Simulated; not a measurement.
# C4H6Si2: results and run times by method

C4H6Si2 has 12 atoms, and is taken here with a charge of −1 and with spin multiplicity 2. A run at the r²SCAN50-D3(BJ)/cc-pVTZ-DK level (272 basis functions) finished in 25 s, on 4 threads of an Arm Neoverse V2. Every run below took under a minute.

Neighbour distances include: Si–Si 2.70 Å, Si–C 1.90 to 2.01 Å, C–C 1.27 to 1.39 Å, Si–H 1.55 to 1.69 Å. The geometry need not be a minimum. Single point with forces, computed with an electronic-structure code. Settings: cc-pVTZ-DK (272 functions); unrestricted; scalar-relativistic. r²SCAN50-D3(BJ) took 25 s on 4 threads of an Arm Neoverse V2. Result: energy −735.98493 hartree.

Another geometry was used too. Neighbour distances include: Si–Si 2.58 Å, Si–C 1.76 to 1.90 Å, C–C 1.18 to 1.41 Å, Si–H 1.45 to 1.73 Å. The geometry need not be a minimum. Single point with forces, run with an electronic-structure code. Settings: STO-3G (44 functions); unrestricted. BHLYP-D3(BJ)-ATM took 1.9 s on 4 threads of an Arm Neoverse V2. Result: energy −725.94629 hartree.

The r²SCAN50-D3(BJ)/cc-pVTZ-DK run was launched with `dft run in.yaml --threads 4 --pin off --events-out ev --progress --plain --max-ram 10444MiB`.

Each time is the wall time of a single run on a host shared with other jobs, which makes it rough. The times of the program are those of a development build of December 2026. Unless noted, its times include a search for a lower state from other starts. Results belong to these settings; their convergence is not shown here.
